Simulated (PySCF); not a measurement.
How long does B3LYP take for C4H15BN2O2?

C4H15BN2O2 (SMILES CN[BH-]([NH3+])OC(C)OC) has 24 atoms, and is taken here as neutral and with spin multiplicity 1. A run at the B3LYP/def2-SVP level (201 basis functions) needed 14 s in PySCF, on 1 thread of an Intel Xeon Platinum 8581C (Emerald Rapids). Every run below took under a minute.

Neighbour distances include: C–O 1.37 to 1.45 Å, C–N 1.45 Å, B–O 1.45 Å, B–N 1.52 to 1.70 Å. NMR calculation with field gradients, computed with PySCF 2.14.0 (with in-house routines). Settings: 6-31G* (156 functions); density fitting. ωB97X-D took 29 s on 1 thread of an Intel Xeon Platinum 8581C (Emerald Rapids). Result: mean C shielding 145.8 ppm, mean H shielding 29.90 ppm, HOMO–LUMO gap 11.23 eV.

The geometry is the same as above. Single point, computed with PySCF 2.14.0 (with in-house routines). Settings: def2-SVP (201 functions); density fitting. B3LYP took 14 s on 1 thread of an Intel Xeon Platinum 8581C (Emerald Rapids). Result: energy −445.99626 hartree, HOMO–LUMO gap 6.19 eV, dipole 4.15 D.

Each time is the wall time of a single run on a host shared with other jobs, which makes it rough. The results hold for the settings shown, and need not be converged.
